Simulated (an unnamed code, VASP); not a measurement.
# Cs2As3 at 2 levels of theory: results, times and hardware

The system is a crystal of composition Cs2As3. A relaxation of cell and atoms at the r²SCAN+rVV10 level (10 atoms, 6×6×6 k mesh) needed 7.1 min in the unnamed code, on 4 threads of an Intel Xeon at 2.5 GHz (Skylake/Cascade Lake).

Starting cell: 10 atoms, space group I4/mmm, edges of 8.777 Å, angles of 135.6°, 135.6° and 64.6°, 32.65 Å³ per atom. Relaxation of cell and atoms, computed with the unnamed code. Settings: plane waves to 500 eV with PAW; a 6×6×6 k mesh; no spin polarisation. r²SCAN+rVV10 took 7.1 min on 4 threads of an Intel Xeon at 2.5 GHz (Skylake/Cascade Lake). Result: relaxed volume 32.84 Å³/atom, no gap.

The cell is the same as at the start above. Single point with forces and stress, computed with VASP 6.6.1. Settings: plane waves to 500 eV with PAW (As, Cs_sv); a 4×4×4 k mesh; no spin polarisation; PBEsol with 1 MPI rank on an AMD EPYC (Zen 5). Result: no gap, pressure 0.1 GPa, largest force 0.029 eV/Å.

The r²SCAN+rVV10 run was launched with `dft run input.yaml --threads 4 --pin off --max-ram 4608MiB --backend cpu --events-out ev --progress --plain --runs-dir out`.

Each time is the wall time of a single run on a host shared with other jobs, which makes it rough. The times of the unnamed code are those of a development build of December 2026. The results hold for the settings shown, and need not be converged.
